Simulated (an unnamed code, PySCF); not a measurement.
C7H4O: results and run times by method

C7H4O (SMILES C#CC(=O)C#CC=C) has 12 atoms, and is taken here as neutral and with spin multiplicity 1. A run at the CCSD(T)/def2-SVP level (132 basis functions) finished in 19 s in the unnamed code, on 4 threads of an Arm Neoverse V1.

Neighbour distances: C–O 1.21 Å, C–C 1.20 to 1.44 Å, C–H 1.05 to 1.08 Å. TDDFT calculations with polarisability, run with PySCF 2.14.0 (with in-house routines). Settings: density fitting. Each run used 1 thread of an Arm Neoverse N1.

Method  Basis                      Lowest singlet excitation (eV)  HOMO–LUMO gap (eV)  Notes
B97-D   MINI (44 functions)        2.87                            2.66                3 singlets and 2 triplets; Tamm–Dancoff
PBE0    def2-SVPD (195 functions)  3.51                            5.00                6 singlets and 2 triplets; also fields on a grid

Another geometry was used too. Neighbour distances: C–O 1.21 Å, C–C 1.21 to 1.46 Å, C–H 1.08 to 1.10 Å. Single points, computed with the unnamed code. Each run used 4 threads of an Arm Neoverse V1.

Method   Basis                       Energy (hartree)  Correlation energy (hartree)  Wall time  Notes
MP2      def2-TZVPP (304 functions)  −343.51667        −1.28739                      6.3 s      8 frozen orbitals
CCSD(T)  def2-SVP (132 functions)    −342.98558        −1.14606                      19 s       8 frozen orbitals

No cost ratio is given, since the runs differ in settings.

Neighbour distances: C–O 1.21 Å, C–C 1.20 to 1.44 Å, C–H 1.05 to 1.08 Å. Single point, computed with the unnamed code. Settings: def2-SVP (132 functions); no search from other starts. r²SCAN-D4 took 1.5 s on 4 threads of an Arm Neoverse V1. Result: energy −343.73910 hartree.

The CCSD(T)/def2-SVP run was launched with:
    dft run input.yaml --threads 4 --pin off --max-ram 7830MiB --events-out events.jsonl --progress --plain --runs-dir runs

Times are wall-clock times, each measured once on a shared host, where other jobs can slow it. The times of the unnamed code are those of a development build of December 2026. Unless noted, its times include a search for a lower state from other starts. Results belong to these settings; their convergence is not shown here.
